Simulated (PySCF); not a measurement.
C5H12GeSi: results and run times by method

C5H12GeSi (SMILES [SiH3][CH2][GeH]1[CH2]C=C[CH2]1) has 19 atoms, and is taken here as neutral and with spin multiplicity 1. An NMR calculation at the PBE0/pcSseg-1 level (210 basis functions) finished in 38 s in PySCF, on 1 thread of an Arm Neoverse V2. Every run below took under a minute.

Neighbour distances include: Ge–C 1.96 to 1.97 Å, Si–C 1.88 Å, C–C 1.34 to 1.50 Å, Ge–H 1.54 Å. NMR calculations, run with PySCF 2.14.0 (with in-house routines). Settings: pcSseg-1 (210 functions); density fitting. Hardware for each run: 1 thread of an Arm Neoverse V2.

Method  Mean C shielding (ppm)  Mean H shielding (ppm)  HOMO–LUMO gap (eV)  Wall time  Notes
KT3     124.1                   28.44                   5.50                42 s
PBE0    122.6                   28.31                   7.59                38 s       continuum solvent, chloroform

No cost ratio is given, since the runs differ in settings.

Times are wall-clock times, each measured once on a host shared with other jobs, which makes it rough. The results hold for the settings shown, and need not be converged.
